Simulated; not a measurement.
# C2H4Li2: results and run times by method

C2H4Li2 has 8 atoms, and is taken here as neutral and with spin multiplicity 1. A run at the r²SCAN-D4/def2-SVP level (66 basis functions) finished in 1.9 s, on 1 thread of an Arm Neoverse V2. Every run below took under ten seconds.

Neighbour distances include: C–C 1.20 Å, Li–C 2.36 to 2.38 Å, Li–Li 2.62 Å, C–H 1.05 Å. Single points, computed with an electronic-structure code. Each one ran with 1 thread of an Arm Neoverse V2.

| Method | Basis | Energy (hartree) | Wall time | Notes |
| --- | --- | --- | --- | --- |
| r²SCAN-D4 | def2-SVP (66 functions) | −93.33744 | 1.9 s | no search from other starts |
| HF | STO-3G (24 functions) | −91.62966 | 0.12 s |  |

No cost ratio is given, since the runs differ in settings.

The r²SCAN-D4/def2-SVP run was launched with `dft run input.yaml --threads 1 --pin off --max-ram 2610MiB --events-out events.jsonl --progress --plain --runs-dir runs`.

Each time is the wall time of a single run on a shared host, where other jobs can slow it. The program was a development build of December 2026, and later builds may differ in speed. Unless noted, its times include a search for a lower state from other starts. Results belong to these settings; their convergence is not shown here.
